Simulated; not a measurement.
C4H4ClFO3 at 2 levels of theory: results, times and hardware

C4H4ClFO3 (SMILES O=C1OCC(F)(CCl)O1) has 13 atoms, and is taken here as neutral and with spin multiplicity 3, which need not be its ground state. A run at the PBE0/def2-SVPD level (231 basis functions) needed 38 s, on 4 threads of an Arm Neoverse V1. Every run below took under a minute.

Neighbour distances include: C–Cl 1.79 Å, C–F 1.38 Å, C–O 1.18 to 1.42 Å, C–C 1.52 to 1.54 Å. Single point, computed with an electronic-structure code. Settings: def2-SVPD (231 functions); unrestricted. PBE0 took 38 s on 4 threads of an Arm Neoverse V1. Result: energy −939.20464 hartree.

Another geometry was used too. Neighbour distances include: C–Cl 1.77 Å, C–F 1.38 Å, C–O 1.18 to 1.41 Å, C–C 1.53 to 1.54 Å. Single point, run with an electronic-structure code. Settings: def2-SVP (150 functions); unrestricted; no search from other starts. r²SCAN-D4 took 11 s on 4 threads of an Arm Neoverse V1. Result: energy −939.55073 hartree.

The PBE0/def2-SVPD run was launched with:
    dft run input.yaml --threads 4 --pin off --max-ram 7830MiB --events-out events.jsonl --progress --plain --runs-dir runs

Each time is the wall time of a single run on a shared host, where other jobs can slow it. The times of the program are those of a development build of December 2026. Unless noted, its times include a search for a lower state from other starts. Results belong to these settings; their convergence is not shown here.
